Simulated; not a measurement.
# C2H5FTe: results and run times by method

C2H5FTe (SMILES FCC[TeH]) has 9 atoms, and is taken here as neutral and with spin multiplicity 1. A run at the CCSD(T)/def2-TZVPP level (213 basis functions) needed 87 s, on 4 threads of an AMD EPYC 7B13 (Zen 3). Every run below took under five minutes.

Neighbour distances include: C–Te 2.15 Å, C–F 1.39 Å, C–C 1.50 Å, Te–H 1.66 Å. Single points, run with an electronic-structure code. Settings: core potential. Each one ran with 4 threads of an AMD EPYC 7B13 (Zen 3).

| Method | Basis | Energy (hartree) | Correlation energy (hartree) | HOMO–LUMO gap (eV) | Dipole (D) | Wall time | Notes |
| --- | --- | --- | --- | --- | --- | --- | --- |
| LDA | def2-TZVPP (213 functions) | −445.37378 | – | 3.66 | – | 1.0 s |  |
| BLYP-D4 | def2-TZVPP (213 functions) | −447.05744 | – | 3.60 | – | 1.4 s |  |
| B97M-V | def2-TZVPP (213 functions) | −447.10356 | – | 4.10 | – | 5.5 s |  |
| r²SCAN-D4 | def2-TZVPP (213 functions) | −447.16354 | – | 4.14 | 0.82 | 3.0 s | also forces |
| CAM-B3LYP-D4 | def2-TZVPP (213 functions) | −447.08242 | – | 7.79 | – | 2.3 s |  |
| HSE06-D4 | def2-TZVPP (213 functions) | −446.96105 | – | 4.79 | – | 2.0 s |  |
| PBE0-D4 | def2-TZVPP (213 functions) | −446.97214 | – | 5.56 | – | 1.8 s |  |
| B2PLYP | def2-TZVPP (213 functions) | −446.84305 | – | – | – | 3.7 s | 7 frozen orbitals |
| MP2 | def2-QZVPP (403 functions) | −446.42768 | −1.27193 | – | – | 13 s | 7 frozen orbitals |
| RPA@PBE | def2-TZVPP (213 functions) | −446.65946 | −1.56116 | – | – | 3.6 s | 7 frozen orbitals |
| CCSD(T) | def2-TZVPP (213 functions) | −446.24675 | −1.10106 | – | – | 87 s | 7 frozen orbitals |

With matching settings and hardware, B2PLYP/def2-TZVPP took about 3.7 times as long as LDA/def2-TZVPP, RPA@PBE/def2-TZVPP about 3.6 times and CCSD(T)/def2-TZVPP about 87 times. No ratio to LDA/def2-TZVPP is drawn for r²SCAN-D4/def2-TZVPP or MP2/def2-QZVPP, since the runs differ in settings.

Times are wall-clock times, each measured once on a shared host, where other jobs can slow it. The program was a development build of December 2026, and later builds may differ in speed. Unless noted, its times include a search for a lower state from other starts. Results belong to these settings; their convergence is not shown here.
